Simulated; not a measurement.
# Zr2Sn: results and run times by method

The system is a crystal of composition Zr2Sn. A relaxation of cell and atoms at the r²SCAN level (3 atoms, 6×6×4 k mesh) finished in 78 s, on 1 thread of an Arm Neoverse V1. Every run below took under five minutes.

Starting cell: 3 atoms, space group P6/mmm, edges of 4.131, 4.131 and 4.460 Å, angles of 90°, 90° and 120°, 21.97 Å³ per atom. Relaxations of cell and atoms, computed with an electronic-structure code. Settings: a 6×6×4 k mesh; no spin polarisation.

| Method | Basis | Relaxed volume (Å³/atom) | Gap (eV) | Wall time | Hardware |
| --- | --- | --- | --- | --- | --- |
| PBE | PAW, 420 eV | 22.18 | none | 45 s | 1 thread, Intel Xeon Platinum 8259CL (Cascade Lake) |
| r²SCAN | PAW, 500 eV | 21.91 | none | 78 s | 1 thread, Arm Neoverse V1 |

No ratio is drawn from the two times, since the runs differ in hardware and settings.

The r²SCAN run was launched with `dft run input.yaml --threads 1 --pin off --max-ram 3072MiB --backend cpu --events-out ev --progress --plain --runs-dir out`.

Each time is the wall time of a single run on a host shared with other jobs, which makes it rough. The times of the program are those of a development build of December 2026. Results belong to these settings; their convergence is not shown here.
